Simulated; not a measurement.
# Si51: results and run times by method

The system is a supercell of composition Si51. A run at the HSE06 level (51 atoms, 1×1×1 shifted k mesh) finished in 66 s, on 8 threads of an Arm Neoverse V1, building on an earlier run. Every run below took under five minutes.

Cell: 51 atoms, edges of 11.603 Å, angles of 60°, 21.66 Å³ per atom. Single points with forces, computed with an electronic-structure code. Settings: no spin polarisation. Hardware for each run: 8 threads of an Arm Neoverse V1.

| Method | Basis | k mesh | Gap (eV) | Largest force (eV/Å) | Wall time | Notes |
| --- | --- | --- | --- | --- | --- | --- |
| PBE | PAW (an earlier set), 420 eV | 2×2×2 shifted | 0.21 | 0.012 | 14 s | started from an earlier run; also populations and analysis of states |
| r²SCAN | PAW (an earlier set), 500 eV | 2×2×2 shifted | 0.30 | 0.115 | 34 s |  |
| HSE06 | PAW (an earlier set), 420 eV | 1×1×1 shifted | – | 0.402 | 66 s | started from an earlier run; also populations and analysis of states |

No ratio to PBE is drawn for r²SCAN or HSE06, since the runs differ in settings. At one k point in this cell, the results of HSE06 may be off.

The HSE06 run was launched with `dft run input.yaml --threads 8 --pin off --max-ram 19783MiB --backend cpu --events-out ev --progress --plain --runs-dir out`.

Times are wall-clock times, each measured once on a shared host, where other jobs can slow it. The times of the program are those of a development build of December 2026. Gaps lie between the cell's highest filled and lowest empty level on the k mesh. Results belong to these settings; their convergence is not shown here.
